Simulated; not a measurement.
# The cost of calculations on C4H5BrF2O

C4H5BrF2O (SMILES FC1OCCC1(F)Br) has 13 atoms, and is taken here as neutral and with spin multiplicity 1. A run at the CCSD(T)/def2-SVP level (155 basis functions) finished in 68 s, on 4 threads of an Arm Neoverse V1.

Neighbour distances include: C–Br 1.96 Å, C–F 1.34 to 1.37 Å, C–O 1.36 to 1.43 Å, C–C 1.51 to 1.54 Å. Single points, run with an electronic-structure code. Hardware for each run: 4 threads of an Arm Neoverse V1.

| Method | Basis | Energy (hartree) | Correlation energy (hartree) | Wall time | Notes |
| --- | --- | --- | --- | --- | --- |
| MP2 | def2-TZVPP (335 functions) | −3002.36677 | −1.66376 | 11 s | 16 frozen orbitals |
| CCSD(T) | def2-SVP (155 functions) | −3001.27090 | −1.39791 | 68 s | 16 frozen orbitals |

No ratio is drawn from the two times, since the runs differ in settings.

Another geometry was used too. Neighbour distances include: C–Br 1.96 Å, C–F 1.35 to 1.38 Å, C–O 1.36 to 1.44 Å, C–C 1.52 to 1.54 Å. Single point, run with an electronic-structure code. Settings: def2-SVP (155 functions); no search from other starts. r²SCAN-D4 took 2.1 s on 4 threads of an Arm Neoverse V1. Result: energy −3003.63662 hartree.

The CCSD(T)/def2-SVP run was launched with `dft run input.yaml --threads 4 --pin off --max-ram 7830MiB --events-out events.jsonl --progress --plain --runs-dir runs`.

Times are wall-clock times, each measured once on a shared host, where other jobs can slow it. The program was a development build of December 2026, and later builds may differ in speed. Unless noted, its times include a search for a lower state from other starts. Results belong to these settings; their convergence is not shown here.
